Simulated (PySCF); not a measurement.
# The cost of calculations on C5H11P

C5H11P (SMILES CCCP1CC1) has 17 atoms, and is taken here as neutral and with spin multiplicity 1. An NMR calculation at the PBE0/pcSseg-1 level (164 basis functions) took 19 s in PySCF, on 1 thread of an Arm Neoverse V1.

Neighbour distances: C–P 1.85 to 1.87 Å, C–C 1.50 to 1.53 Å, C–H 1.09 to 1.10 Å. NMR calculations, computed with PySCF 2.14.0 (with in-house routines). Settings: pcSseg-1 (164 functions); density fitting. Each one ran with 1 thread of an Arm Neoverse V1.

| Method | Mean C shielding (ppm) | Mean H shielding (ppm) | HOMO–LUMO gap (eV) | Wall time | Notes |
| --- | --- | --- | --- | --- | --- |
| KT2 | 162.5 | 30.21 | 5.69 | 29 s |  |
| PBE0 | 165.6 | 30.22 | 7.82 | 19 s | continuum solvent, methanol; also field gradients |

No cost ratio is given, since the runs differ in settings.

Times are wall-clock times, each measured once on a host shared with other jobs, which makes it rough. The results hold for the settings shown, and need not be converged.
